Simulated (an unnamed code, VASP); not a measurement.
What PBE and B3LYP cost for MoSi

The system is a crystal of composition MoSi. A relaxation of cell and atoms at the B3LYP level (2 atoms, 5×5×4 k mesh) took 35 s in the unnamed code, on one NVIDIA H100 GPU and 2 threads of an AMD EPYC 7R13 (Zen 3).

Starting cell: 2 atoms, space group P-6m2, edges of 3.134, 3.134 and 3.523 Å, angles of 90°, 90° and 120°, 14.98 Å³ per atom. Relaxations of cell and atoms, computed with the unnamed code. Settings: no spin polarisation.

Method  Basis        k mesh    Relaxed volume (Å³/atom)  Gap (eV)  Wall time  Hardware                                            Notes
PBE     PAW, 420 eV  10×10×8   14.94                     none      6.5 s      2 threads, Arm Neoverse V1
r²SCAN  PAW, 500 eV  15×15×12  14.77                     none      2.3 min    1 thread, Arm Neoverse N1                           also fields on a grid
HF      PAW, 420 eV  5×5×4     14.89                     none      39 s       1 × NVIDIA H100 + 2 threads, AMD EPYC 7R13 (Zen 3)
B3LYP   PAW, 420 eV  5×5×4     15.15                     none      35 s       1 × NVIDIA H100 + 2 threads, AMD EPYC 7R13 (Zen 3)  also fields on a grid
HSE06   PAW, 420 eV  5×5×4     14.57                     none      42 s       1 × NVIDIA H100 + 2 threads, AMD EPYC 7R13 (Zen 3)  also fields on a grid
PBE0    PAW, 420 eV  5×5×4     14.55                     none      2.4 min    1 × NVIDIA H100 + 2 threads, AMD EPYC 7R13 (Zen 3)

No ratio to PBE is drawn for the higher levels, since the runs differ in hardware and settings.

The cell is the same as at the start above. Single points with forces and stress, run with VASP 6.6.1. Settings: no spin polarisation.

Method  Basis                          k mesh  Gap (eV)  Pressure (GPa)  Hardware
PBE     PAW (Mo_sv_GW, Si_GW), 500 eV  6×6×5   none      −1.8            1 MPI rank, Intel Xeon Platinum 8559C (Emerald Rapids)
r²SCAN  PAW (Mo_sv, Si), 520 eV        6×6×6   none      −3.0            1 MPI rank, Intel Xeon Platinum 8375C (Ice Lake)
HF      PAW (Mo_sv, Si), 400 eV        5×5×4   none      −3.8            1 MPI rank, Intel Xeon Platinum 8488C (Sapphire Rapids)
PBE0    PAW (Mo_sv, Si), 400 eV        6×6×4   none      −7.6            1 MPI rank, Intel Xeon Platinum 8375C (Ice Lake)

r²SCAN, HF and PBE0 include a first step with PBE.

Each step of the PBE0 (VASP) run was launched with:
    mpirun -np 1 vasp_std > vasp.out

Each time is the wall time of a single run on a shared host, where other jobs can slow it. Other jobs may have used the GPU too. The unnamed code was a development build of December 2026, and later builds may differ in speed. The 5×5×4 mesh is coarse, and a denser one would cost more. The results hold for the settings shown, and need not be converged.
